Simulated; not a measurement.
# What PBE and RPA@PBE cost for Mg6Zn2

Mg6Zn2 has 8 atoms, and is taken here with a charge of −1 and with spin multiplicity 2. A run at the RPA@PBE/def2-SVPD level (194 basis functions) finished in 18 s, on 4 threads of an Arm Neoverse V1, building on an earlier run. Every run below took under five minutes.

Neighbour distances: Zn–Zn 2.62 Å, Mg–Zn 2.79 to 2.98 Å, Mg–Mg 3.04 to 3.18 Å. Single points, computed with an electronic-structure code. Settings: unrestricted; started from an earlier run. Hardware for each run: 4 threads of an Arm Neoverse V1.

| Method | Basis | Energy (hartree) | Correlation energy (hartree) | Wall time | Notes |
| --- | --- | --- | --- | --- | --- |
| PBE | def2-SVP (170 functions) | −4757.16802 | – | 9.5 s | no search from other starts; also forces |
| r²SCAN | def2-SVP (170 functions) | −4758.24390 | – | 73 s | no search from other starts |
| HF | def2-SVP (170 functions) | −4752.32361 | – | 18 s | no search from other starts |
| PBE0 | def2-SVP (170 functions) | −4757.30840 | – | 68 s |  |
| MP2 | def2-SVPD (194 functions) | −4753.24459 | −0.91515 | 29 s | 24 frozen orbitals; no search from other starts |
| RPA@PBE | def2-SVPD (194 functions) | −4753.60217 | −1.35208 | 18 s | 24 frozen orbitals; no search from other starts |

No ratio to PBE/def2-SVP is drawn for the higher levels, since the runs differ in settings. ⟨S²⟩ of the unrestricted determinant reaches 2.56, against 0.75 for a pure spin state.

The RPA@PBE/def2-SVPD run was launched with `dft run in.yaml --threads 4 --pin off --events-out ev --progress --plain --max-ram 4787MiB`.

Each time is the wall time of a single run on a shared host, where other jobs can slow it. The times of the program are those of a development build of December 2026. Unless noted, its times include a search for a lower state from other starts. Results belong to these settings; their convergence is not shown here.
